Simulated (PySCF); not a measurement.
# Timings for C5H4F4O2: ωB97X-D and PBE0

C5H4F4O2 (SMILES FC=COC=C(F)OC(F)F) has 15 atoms, and is taken here as neutral and with spin multiplicity 1. An NMR calculation at the PBE0/pcSseg-1 level (207 basis functions) finished in 33 s in PySCF, on 1 thread of an Arm Neoverse V1.

Neighbour distances: C–F 1.32 to 1.34 Å, C–O 1.35 to 1.38 Å, C–C 1.33 Å, C–H 1.09 to 1.10 Å. NMR calculations, run with PySCF 2.14.0 (with in-house routines). Settings: density fitting. Hardware for each run: 1 thread of an Arm Neoverse V1.

| Method | Basis | Mean C shielding (ppm) | Mean H shielding (ppm) | HOMO–LUMO gap (eV) | Wall time | Notes |
| --- | --- | --- | --- | --- | --- | --- |
| PBE0 | pcSseg-1 (207 functions) | 46.8 | 24.52 | 6.67 | 33 s | continuum solvent, chloroform; also field gradients |
| ωB97X-D | pcSseg-2 (452 functions) | 42.6 | 24.80 | 10.22 | 2.9 min |  |

No ratio is drawn from the two times, since the runs differ in settings.

Each time is the wall time of a single run on a shared host, where other jobs can slow it. Results belong to these settings; their convergence is not shown here.
